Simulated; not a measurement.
# The cost of calculations on CHPSnTe

CHPSnTe (SMILES [CH]12[P]3[Sn-]1[Te+]23) has 5 atoms, and is taken here as neutral and with spin multiplicity 3, which need not be its ground state. A run at the PBE0/def2-TZVPD level (204 basis functions) finished in 47 s, on 1 thread of an Arm Neoverse V2. Every run below took under a minute.

Neighbour distances include: Sn–Te 2.92 Å, P–Te 2.51 Å, Sn–P 2.63 Å, C–Te 2.21 Å. Single point, computed with an electronic-structure code. Settings: def2-TZVPD (204 functions); unrestricted; core potential. PBE0 took 47 s on 1 thread of an Arm Neoverse V2. Result: energy −862.18395 hartree.

Another geometry was used too. Neighbour distances include: Sn–Te 2.83 Å, P–Te 2.47 Å, Sn–P 2.53 Å, C–Te 2.20 Å. Single point, run with an electronic-structure code. Settings: def2-SVP (89 functions); unrestricted; no search from other starts; core potential. r²SCAN-D4 took 6.9 s on 1 thread of an Arm Neoverse V2. Result: energy −862.28146 hartree.

The PBE0/def2-TZVPD run was launched with `dft run input.yaml --threads 1 --pin off --max-ram 2610MiB --events-out events.jsonl --progress --plain --runs-dir runs`.

Times are wall-clock times, each measured once on a shared host, where other jobs can slow it. The times of the program are those of a development build of December 2026. Unless noted, its times include a search for a lower state from other starts. The results hold for the settings shown, and need not be converged.
